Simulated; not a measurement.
# The cost of calculations on KNa2AlH6

The system is a crystal of composition KNa2AlH6. A run at the r²SCAN level (20 atoms, 5×5×4 k mesh) took 2.1 min, on 1 thread of an Arm Neoverse V1.

Cell: 20 atoms, space group P2_1, edges of 5.584, 5.663 and 7.988 Å, angles of 90°, 90.1° and 90°, 12.63 Å³ per atom. Single points with forces, stress, populations, fields on a grid and field gradients, run with an electronic-structure code. Settings: a 5×5×4 k mesh; no spin polarisation. Hardware for each run: 1 thread of an Arm Neoverse V1.

| Method | Basis | Gap (eV) | Pressure (GPa) | Largest force (eV/Å) | Wall time |
| --- | --- | --- | --- | --- | --- |
| PBE | PAW, 420 eV | 2.46 | 0.0 | 0.075 | 59 s |
| r²SCAN | PAW, 500 eV | 3.06 | −1.0 | 0.102 | 2.1 min |

No cost ratio is given, since the runs differ in settings.

The r²SCAN run was launched with `dft run input.yaml --threads 1 --pin off --max-ram 2560MiB --backend cpu --events-out ev --progress --plain --runs-dir out`.

Each time is the wall time of a single run on a host shared with other jobs, which makes it rough. The times of the program are those of a development build of December 2026. Gaps are read on the k mesh, which can miss the band edges. The results hold for the settings shown, and need not be converged.
